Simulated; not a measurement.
# What B3LYP5 and PBE-QIDH cost for AlAsH3Cl3

AlAsH3Cl3 (SMILES [Cl][Al-]([Cl])([Cl])[AsH3+]) has 8 atoms, and is taken here as neutral and with spin multiplicity 3, which need not be its ground state. A run at the PBE-QIDH/aug-pcseg-2 level (328 basis functions) finished in 3.0 min, on 4 threads of an Arm Neoverse V1. Every run below took under five minutes.

Neighbour distances: Al–As 2.57 Å, Al–Cl 2.12 to 2.13 Å, As–H 1.44 to 1.53 Å. The geometry need not be a minimum. Single point with forces, computed with an electronic-structure code. Settings: def2-SVP (119 functions); restricted open-shell. B3LYP5 took 23 s on 4 threads of an Arm Neoverse V1. Result: energy −3859.61564 hartree, dipole 2.01 D.

Another geometry was used too. Neighbour distances: Al–As 2.47 Å, Al–Cl 2.17 to 2.29 Å, As–H 1.49 to 1.55 Å. No bond of normal length joins AlAsH2Cl3 and H, which come within 1.91 Å. The geometry need not be a minimum. Single point with forces, computed with an electronic-structure code. Settings: aug-pcseg-2 (328 functions); unrestricted. PBE-QIDH (29 frozen orbitals) took 3.0 min on 4 threads of an Arm Neoverse V1. Result: energy −3859.28169 hartree.

The PBE-QIDH/aug-pcseg-2 run was launched with `dft run in.yaml --threads 4 --pin off --events-out ev --progress --plain --max-ram 10444MiB`.

Times are wall-clock times, each measured once on a host shared with other jobs, which makes it rough. The times of the program are those of a development build of December 2026. Unless noted, its times include a search for a lower state from other starts. The results hold for the settings shown, and need not be converged.
